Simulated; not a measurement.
# Timings for CH4BBr: PBE, CCSD(T) and more

CH4BBr has 7 atoms, and is taken here as neutral and with spin multiplicity 1. A run at the CCSD(T)/def2-TZVPP level (166 basis functions) finished in 53 s, on 2 threads of an Arm Neoverse V1. Every run below took under a minute.

Neighbour distances: C–Br 1.94 Å, B–C 1.55 Å, C–H 1.09 Å, B–H 1.19 to 1.20 Å. Single points, computed with an electronic-structure code. Settings: def2-TZVPP (166 functions). Each one ran with 2 threads of an Arm Neoverse V1.

| Method | Energy (hartree) | Correlation energy (hartree) | HOMO–LUMO gap (eV) | Wall time | Notes |
| --- | --- | --- | --- | --- | --- |
| PBE-D4 | −2639.02348 | – | – | 2.1 s |  |
| r²SCAN-D4 | −2639.45235 | – | – | 4.8 s |  |
| B3LYP-D4 | −2639.55937 | – | – | 2.8 s |  |
| PBE0-D4 | −2639.12928 | – | 5.95 | 2.9 s |  |
| ωB97M-V | −2639.32640 | – | – | 10 s |  |
| CCSD(T) | −2637.90276 | −0.60288 | – | 53 s | 11 frozen orbitals |

At the same numerical settings on the same kind of machine, r²SCAN-D4 took about 2.3 times as long as PBE-D4, ωB97M-V about 4.9 times and CCSD(T) about 26 times.

The CCSD(T) run was launched with `dft run in.yaml --threads 2 --pin off --events-out ev --progress --plain --max-ram 4352MiB`.

Times are wall-clock times, each measured once on a shared host, where other jobs can slow it. The times of the program are those of a development build of December 2026. Unless noted, its times include a search for a lower state from other starts. Results belong to these settings; their convergence is not shown here.
